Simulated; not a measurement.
# How long does r²SCAN take for ScPS4?

The system is a crystal of composition ScPS4. A relaxation of cell and atoms at the r²SCAN+rVV10 level (6 atoms, 4×4×6 k mesh) needed 58 s, on 2 threads of an Intel Xeon Platinum 8259CL (Cascade Lake). Every run below took under five minutes.

Starting cell: 6 atoms, space group Cmmm, edges of 5.721, 5.721 and 3.454 Å, angles of 90°, 90° and 91.1°, 18.84 Å³ per atom. Relaxation of cell and atoms, computed with an electronic-structure code. Settings: plane waves to 500 eV with PAW; a 4×4×6 k mesh; no spin polarisation. r²SCAN+rVV10 took 58 s on 2 threads of an Intel Xeon Platinum 8259CL (Cascade Lake). Result: relaxed volume 19.18 Å³/atom, no gap.

Starting cell: 6 atoms, edges of 5.752, 5.626 and 3.432 Å, angles of 89.7°, 90.3° and 91.3°, 18.50 Å³ per atom. Relaxation of cell and atoms, computed with an electronic-structure code. Settings: plane waves to 420 eV with PAW; a 4×4×6 k mesh; no spin polarisation. PBEsol took 97 s on 2 threads of an Intel Xeon Platinum 8259CL (Cascade Lake). Result: relaxed volume 18.12 Å³/atom, no gap.

The r²SCAN+rVV10 run was launched with `dft run input.yaml --threads 2 --pin off --max-ram 2211MiB --backend cpu --events-out ev --progress --plain --runs-dir out`.

Times are wall-clock times, each measured once on a shared host, where other jobs can slow it. The times of the program are those of a development build of December 2026. Results belong to these settings; their convergence is not shown here.
